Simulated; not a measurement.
# How long does CCSD(T) take for C2H7F2NSi2?

C2H7F2NSi2 (SMILES C=C[SiH2][Si](N)(F)F) has 14 atoms, and is taken here as neutral and with spin multiplicity 3, which need not be its ground state. A run at the CCSD(T)/def2-SVP level (141 basis functions) needed 1.7 min, on 4 threads of an Arm Neoverse V2.

Neighbour distances include: Si–Si 2.35 Å, Si–F 1.63 Å, Si–N 1.71 Å, Si–C 1.87 Å. Single points, run with an electronic-structure code. Settings: unrestricted. Each one ran with 4 threads of an Arm Neoverse V2.

| Method | Basis | Energy (hartree) | Correlation energy (hartree) | Wall time | Notes |
| --- | --- | --- | --- | --- | --- |
| MP2 | def2-TZVPP (337 functions) | −912.49603 | −1.22850 | 14 s | 15 frozen orbitals |
| CCSD(T) | def2-SVP (141 functions) | −911.67993 | −1.04230 | 1.7 min | 15 frozen orbitals |

No ratio is drawn from the two times, since the runs differ in settings.

The CCSD(T)/def2-SVP run was launched with `dft run input.yaml --threads 4 --pin off --max-ram 7830MiB --events-out events.jsonl --progress --plain --runs-dir runs`.

Times are wall-clock times, each measured once on a shared host, where other jobs can slow it. The times of the program are those of a development build of December 2026. Unless noted, its times include a search for a lower state from other starts. Results belong to these settings; their convergence is not shown here.
